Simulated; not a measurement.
# NaGa31As32: results and run times by method

The system is a supercell of composition NaGa31As32. A run at the HSE06 level (64 atoms, 1×1×1 shifted k mesh) took 2.5 min, on one NVIDIA H100 GPU and 4 threads of an AMD EPYC 7R13 (Zen 3).

Cell: 64 atoms, edges of 11.320 Å, angles of 90°, 22.67 Å³ per atom. Single point with forces, populations and analysis of states, run with an electronic-structure code. Settings: plane waves to 420 eV with PAW; a 1×1×1 shifted k mesh; spin-polarised; symmetry off. HSE06 took 2.5 min on one NVIDIA H100 GPU and 4 threads of an AMD EPYC 7R13 (Zen 3). Result: largest force 0.105 eV/Å.

At one k point in this cell, the results of HSE06 may be off.

Starting cell: 64 atoms, edges of 11.320 Å, angles of 90°, 22.67 Å³ per atom. Its atoms' positions may differ from those above. Relaxation of the atoms, run with an electronic-structure code. Further output: populations. Settings: plane waves to 420 eV with PAW; a 1×1×1 shifted k mesh; no spin polarisation; symmetry off. PBEsol took 7.7 s on one NVIDIA GB200 GPU and 8 threads of an Arm Neoverse V2. Result: no gap.

The HSE06 run was launched with `dft run in.yaml --threads 4 --pin off --max-ram 42750MiB --runs-dir r --events-out ev --progress --plain --backend cuda --devices 0, --max-vram 37GiB`.

Times are wall-clock times, each measured once on a shared host, where other jobs can slow it. Other jobs may have used the GPU too. The program was a development build of December 2026, and later builds may differ in speed. With spin, its times can include a search for a lower state. The 1×1×1 mesh is coarse, and a denser one would cost more. The results hold for the settings shown, and need not be converged.
